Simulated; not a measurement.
# The cost of calculations on CH7ClGeSi

CH7ClGeSi (SMILES Cl[SiH2][CH2][GeH3]) has 11 atoms, and is taken here as neutral and with spin multiplicity 1. A run at the CCSD(T)/def2-TZVPP level (261 basis functions) needed 46 s, on 4 threads of an Intel Xeon 6975P-C (Granite Rapids). Every run below took under a minute.

Neighbour distances include: Ge–C 1.96 Å, Si–Cl 2.06 Å, Si–C 1.85 Å, Ge–H 1.54 Å. Single points, run with an electronic-structure code. Each one ran with 4 threads of an Intel Xeon 6975P-C (Granite Rapids).

| Method | Basis | Energy (hartree) | Correlation energy (hartree) | HOMO–LUMO gap (eV) | Dipole (D) | Wall time | Notes |
| --- | --- | --- | --- | --- | --- | --- | --- |
| LDA | def2-TZVPP (261 functions) | −2862.87156 | – | 6.31 | – | 0.90 s |  |
| BLYP-D4 | def2-TZVPP (261 functions) | −2869.13119 | – | 6.46 | – | 1.3 s |  |
| B97M-V | def2-TZVPP (261 functions) | −2868.52754 | – | 7.10 | – | 4.5 s |  |
| r²SCAN-D4 | def2-TZVPP (261 functions) | −2869.01305 | – | 7.14 | 1.53 | 2.7 s | also forces |
| HSE06-D4 | def2-TZVPP (261 functions) | −2868.50435 | – | 7.85 | – | 2.4 s |  |
| PBE0-D4 | def2-TZVPP (261 functions) | −2868.52189 | – | 8.62 | – | 2.2 s |  |
| r²SCAN0-D4 | def2-TZVPP (261 functions) | −2868.98702 | – | 9.03 | – | 3.0 s |  |
| B2PLYP | def2-TZVPP (261 functions) | −2868.43942 | – | – | – | 3.4 s | 20 frozen orbitals |
| MP2 | def2-QZVPP (496 functions) | −2866.96608 | −1.06112 | – | – | 16 s | 20 frozen orbitals |
| RPA@PBE | def2-TZVPP (261 functions) | −2867.06433 | −1.29182 | – | – | 3.1 s | 20 frozen orbitals |
| CCSD(T) | def2-TZVPP (261 functions) | −2866.68135 | −0.84240 | – | – | 46 s | 20 frozen orbitals |

On like hardware and at like settings, B2PLYP/def2-TZVPP took about 2.6 times as long as BLYP-D4/def2-TZVPP, RPA@PBE/def2-TZVPP about 2.4 times and CCSD(T)/def2-TZVPP about 35 times. No ratio to BLYP-D4/def2-TZVPP is drawn for r²SCAN-D4/def2-TZVPP or MP2/def2-QZVPP, since the runs differ in settings.

The CCSD(T)/def2-TZVPP run was launched with `dft run in.yaml --threads 4 --pin off --events-out ev --progress --plain --max-ram 10444MiB`.

Times are wall-clock times, each measured once on a shared host, where other jobs can slow it. The times of the program are those of a development build of December 2026. Unless noted, its times include a search for a lower state from other starts. The results hold for the settings shown, and need not be converged.
